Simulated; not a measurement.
The cost of calculations on C3H6O2Si

C3H6O2Si has 12 atoms, and is taken here as neutral and with spin multiplicity 1. A run at the CCSD(T)/def2-TZVPP level (281 basis functions) finished in 5.4 min, on 4 threads of an Arm Neoverse V1. Every run below took under ten minutes.

Neighbour distances include: Si–O 1.63 to 1.68 Å, Si–C 1.87 to 2.25 Å, C–O 1.39 Å, C–C 1.32 to 1.52 Å. Single points, run with an electronic-structure code. Each run used 4 threads of an Arm Neoverse V1.

Method     Basis                       Energy (hartree)  Correlation energy (hartree)  HOMO–LUMO gap (eV)  Dipole (D)  Wall time  Notes
PBE-D4     def2-TZVPP (281 functions)  −557.59213        –                             5.08                1.90        3.3 s      also forces
r²SCAN-D4  def2-TZVPP (281 functions)  −557.88255        –                             5.55                1.97        6.5 s      also forces
B3LYP-D4   def2-TZVPP (281 functions)  −558.08770        –                             6.71                1.98        6.5 s      also forces
PBE0-D4    def2-TZVPP (281 functions)  −557.63173        –                             7.23                –           3.8 s
ωB97X-V    def2-TZVPP (281 functions)  −557.91900        –                             11.55               –           10 s
B2PLYP     def2-TZVPP (281 functions)  −557.72723        –                             –                   –           8.0 s      10 frozen orbitals
MP2        def2-QZVPP (535 functions)  −557.11158        −1.15153                      –                   –           31 s       10 frozen orbitals
CCSD(T)    def2-TZVPP (281 functions)  −557.08982        −1.15149                      –                   –           5.4 min    10 frozen orbitals

At the same numerical settings on the same kind of machine, r²SCAN-D4/def2-TZVPP took about 2.0 times as long as PBE-D4/def2-TZVPP, and B3LYP-D4/def2-TZVPP about 2.0 times. No ratio to PBE-D4/def2-TZVPP is drawn for the other higher levels, since the runs differ in settings.

The CCSD(T)/def2-TZVPP run was launched with:
    dft run in.yaml --threads 4 --pin off --events-out ev --progress --plain --max-ram 10444MiB

Each time is the wall time of a single run on a host shared with other jobs, which makes it rough. The times of the program are those of a development build of December 2026. Unless noted, its times include a search for a lower state from other starts. The results hold for the settings shown, and need not be converged.
